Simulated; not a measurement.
CoSi2 at 3 levels of theory: results, times and hardware

The system is a periodic cell of composition CoSi2. A run at the r²SCAN level (36 atoms, 3×3×2 k mesh) finished in 26 s, on one NVIDIA H100 GPU and 2 threads of an AMD EPYC 7R13 (Zen 3). Every run below took under a minute.

Cell: 36 atoms, space group Fm-3m, edges of 7.579, 7.579 and 11.369 Å, angles of 60°, 12.83 Å³ per atom. Single points with forces and stress, computed with an electronic-structure code. Settings: a 3×3×2 k mesh; no spin polarisation. Hardware for each run: one NVIDIA H100 GPU and 2 threads of an AMD EPYC 7R13 (Zen 3).

Method  Basis        Gap (eV)  Pressure (GPa)  Wall time
LDA     PAW, 420 eV  none      −8.8            19 s
PBEsol  PAW, 420 eV  none      −4.8            20 s
r²SCAN  PAW, 500 eV  none      −4.7            26 s

No ratio to LDA is drawn for r²SCAN, since the runs differ in settings.

Times are wall-clock times, each measured once on a host shared with other jobs, which makes it rough. Other jobs may have used the GPU too. The times of the program are those of a development build of December 2026. Results belong to these settings; their convergence is not shown here.
